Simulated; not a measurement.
# Ga15N15Cl: results and run times by method

The system is a supercell of composition Ga15N15Cl. A run at the HSE06 level (31 atoms, 1×1×1 shifted k mesh) needed 70 s, on 8 threads of an Intel Xeon 6975P-C (Granite Rapids), building on an earlier run. Every run below took under five minutes.

Cell: 31 atoms, edges of 6.437, 6.437 and 10.487 Å, angles of 90°, 90° and 120°, 12.14 Å³ per atom. Single points with forces, computed with an electronic-structure code. Settings: a 1×1×1 shifted k mesh; spin-polarised; total moment held. Each run used 8 threads of an Intel Xeon 6975P-C (Granite Rapids).

| Method | Basis | Gap (eV) | Largest force (eV/Å) | Net moment (μB) | Wall time | Notes |
| --- | --- | --- | --- | --- | --- | --- |
| PBE | PAW (an earlier set), 550 eV | 0.29 | 0.025 | 1.00 | 6.1 s |  |
| r²SCAN | PAW (an earlier set), 500 eV | 0.41 | 0.298 | 1.00 | 9.7 s |  |
| HSE06 | PAW (an earlier set), 420 eV | 1.22 | 0.583 | 1.00 | 70 s | started from an earlier run; also populations, field gradients and analysis of states |

No ratio to PBE is drawn for r²SCAN or HSE06, since the runs differ in settings. At one k point in this cell, the results of HSE06 may be off.

The HSE06 run was launched with `dft run input.yaml --threads 8 --pin off --max-ram 18841MiB --backend cpu --events-out ev --progress --plain --runs-dir out`.

Times are wall-clock times, each measured once on a shared host, where other jobs can slow it. The program was a development build of December 2026, and later builds may differ in speed. With spin, its times can include a search for a lower state. Gaps lie between the cell's highest filled and lowest empty level on the k mesh. The 1×1×1 mesh is coarse, and a denser one would cost more. The results hold for the settings shown, and need not be converged.
